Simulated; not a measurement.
Timings for Ga31As33: PBEsol and HSE06

The system is a supercell of composition Ga31As33 with a charge of −2 per cell. A run at the HSE06 level (64 atoms, 1×1×1 shifted k mesh) needed 40 s, on one NVIDIA GB200 GPU and 8 threads of an Arm Neoverse V2. Every run below took under a minute.

Cell: 64 atoms, edges of 11.320 Å, angles of 90°, 22.67 Å³ per atom. Single point with forces, populations and analysis of states, run with an electronic-structure code. Settings: plane waves to 420 eV with PAW; a 1×1×1 shifted k mesh; no spin polarisation; symmetry off. HSE06 took 40 s on one NVIDIA GB200 GPU and 8 threads of an Arm Neoverse V2. Result: largest force 0.074 eV/Å.

At one k point in this cell, the results of HSE06 may be off.

Starting cell: 64 atoms, edges of 11.320 Å, angles of 90°, 22.67 Å³ per atom. Its atoms' positions may differ from those above. Relaxation of the atoms, run with an electronic-structure code. Further output: populations. Settings: plane waves to 420 eV with PAW; a 1×1×1 shifted k mesh; no spin polarisation; symmetry off. PBEsol took 4.5 s on one NVIDIA GB200 GPU and 8 threads of an Arm Neoverse V2. Result: gap 0.34 eV.

The HSE06 run was launched with:
    dft run in.yaml --threads 8 --pin off --max-ram 118750MiB --runs-dir r --events-out ev --progress --plain --backend cuda --devices 0, --max-vram 170GiB

Times are wall-clock times, each measured once on a host shared with other jobs, which makes it rough. Other jobs may have used the GPU too. The times of the program are those of a development build of December 2026. Gaps lie between the cell's highest filled and lowest empty level on the k mesh. Results belong to these settings; their convergence is not shown here.
